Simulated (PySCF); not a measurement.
# How long does PBE0 take for CuBrCl?

CuBrCl has 3 atoms, and is taken here with a charge of +1 and with spin multiplicity 1. A run at the PBE0-D3(BJ)/aug-cc-pVTZ level (202 basis functions) needed 8.1 s in PySCF, on 1 thread of an Arm Neoverse V1. Every run below took under a minute.

Neighbour distances: Cu–Br 2.34 Å, Br–Cl 2.17 Å. Single points, run with PySCF 2.14.0 (with in-house routines). Settings: density fitting. Each one ran with 1 thread of an Arm Neoverse V1.

| Method | Basis | Energy (hartree) | HOMO–LUMO gap (eV) | Wall time |
| --- | --- | --- | --- | --- |
| M06-L | def2-TZVP (130 functions) | −4674.44085 | 2.68 | 12 s |
| HF | def2-TZVP (130 functions) | −4670.60524 | 11.81 | 1.6 s |
| CAM-B3LYP-D3(BJ) | def2-TZVP (130 functions) | −4674.83747 | 7.22 | 4.8 s |
| LC-ωPBE | def2-TZVP (130 functions) | −4673.89830 | 9.82 | 11 s |
| PBE0-D3(BJ) | def2-TZVP (130 functions) | −4673.90671 | 4.69 | 4.0 s |
| PBE0-D3(BJ) | aug-cc-pVTZ (202 functions) | −4674.00513 | 4.68 | 8.1 s |

No ratio to M06-L/def2-TZVP is drawn for the higher levels, since the runs differ in settings.

Each time is the wall time of a single run on a host shared with other jobs, which makes it rough. The results hold for the settings shown, and need not be converged.
